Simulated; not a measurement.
# GeSi2H5 at 2 levels of theory: results, times and hardware

GeSi2H5 (SMILES [H+].[H+].[SiH2-][SiH]=[Ge-2]) has 8 atoms, and is taken here with a charge of −1 and with spin multiplicity 1. A run at the r²SCAN-D4/def2-SVPD level (126 basis functions) needed 1.7 s, on 2 threads of an Intel Xeon 6975P-C (Granite Rapids).

Neighbour distances: Ge–Si 2.47 Å, Si–Si 2.24 Å, Si–H 1.47 to 1.55 Å. No bond of normal length joins GeSi2H3, H and H, which come within 2.09 Å. Single points, run with an electronic-structure code. Hardware for each run: 2 threads of an Intel Xeon 6975P-C (Granite Rapids).

| Method | Basis | Energy (hartree) | HOMO–LUMO gap (eV) | Wall time | Notes |
| --- | --- | --- | --- | --- | --- |
| r²SCAN-D4 | def2-SVPD (126 functions) | −2658.41594 | 2.18 | 1.7 s | no search from other starts |
| HF | STO-3G (41 functions) | −2625.43127 | – | 0.24 s |  |

No ratio is drawn from the two times, since the runs differ in settings.

The r²SCAN-D4/def2-SVPD run was launched with `dft run input.yaml --threads 2 --pin off --max-ram 4350MiB --events-out events.jsonl --progress --plain --runs-dir runs`.

Times are wall-clock times, each measured once on a shared host, where other jobs can slow it. The times of the program are those of a development build of December 2026. Unless noted, its times include a search for a lower state from other starts. Results belong to these settings; their convergence is not shown here.
